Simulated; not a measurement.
The cost of calculations on GaAl3N4

The system is a periodic cell of composition GaAl3N4. A run at the HSE06 level (96 atoms, 1×1×1 shifted k mesh) needed 52 s, on one NVIDIA H100 GPU and 2 threads of an AMD EPYC 7R13 (Zen 3).

Cell: 96 atoms, space group P1, edges of 9.386, 10.840 and 10.088 Å, angles of 90°, 10.69 Å³ per atom. Single point with forces, populations and analysis of states, computed with an electronic-structure code. Settings: plane waves to 420 eV with PAW; a 1×1×1 shifted k mesh; no spin polarisation; symmetry off. HSE06 took 52 s on one NVIDIA H100 GPU and 2 threads of an AMD EPYC 7R13 (Zen 3). Result: gap 5.90 eV, largest force 0.078 eV/Å.

Starting cell: 96 atoms, space group P1, edges of 9.393, 10.846 and 10.068 Å, angles of 90°, 10.68 Å³ per atom. Relaxation of the atoms and part of the cell, run with an electronic-structure code. Further output: populations and fields on a grid. Settings: plane waves to 420 eV with PAW; a 1×1×1 shifted k mesh; no spin polarisation; symmetry off. PBEsol took 17 s on one NVIDIA H100 GPU and 2 threads of an AMD EPYC 7R13 (Zen 3). Result: relaxed volume 10.69 Å³/atom, gap 4.44 eV.

The HSE06 run was launched with:
    dft run in.yaml --threads 2 --pin off --max-ram 20900MiB --runs-dir r --events-out ev --progress --plain --backend cuda --devices 0, --max-vram 18GiB

Each time is the wall time of a single run on a shared host, where other jobs can slow it. Other jobs may have used the GPU too. The program was a development build of December 2026, and later builds may differ in speed. Gaps are read on the k mesh, which can miss the band edges. The results hold for the settings shown, and need not be converged.
